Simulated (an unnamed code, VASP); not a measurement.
# Timings for Sr3Nb4O11: r²SCAN

The system is a slab of composition Sr3Nb4O11. A relaxation of the atoms at the r²SCAN+rVV10 level (18 atoms, 12×12×1 k mesh) took 5.3 min in the unnamed code, on 4 threads of an AMD EPYC 7R43 (Zen 3).

Starting cell: 18 atoms, edges of 4.028, 4.028 and 26.083 Å, angles of 90°. Relaxation of the atoms, computed with the unnamed code. Settings: plane waves to 500 eV with PAW (an earlier set); a 12×12×1 k mesh; no spin polarisation. r²SCAN+rVV10 took 5.3 min on 4 threads of an AMD EPYC 7R43 (Zen 3). Result: no gap.

Another structure of this composition, at the start: 18 atoms, edges of 3.986, 3.986 and 25.957 Å, angles of 90°. Relaxation of the atoms, computed with VASP 6.6.1. Settings: plane waves to 520 eV with PAW (Nb_sv, O, Sr_sv); a 7×7×1 k mesh; no spin polarisation; LDA. Result: no gap.

The r²SCAN+rVV10 run was launched with `dft run input.yaml --threads 4 --pin off --max-ram 12288MiB --backend cpu --events-out ev --progress --plain --runs-dir out`.

Times are wall-clock times, each measured once on a shared host, where other jobs can slow it. The unnamed code was a development build of December 2026, and later builds may differ in speed. Results belong to these settings; their convergence is not shown here.
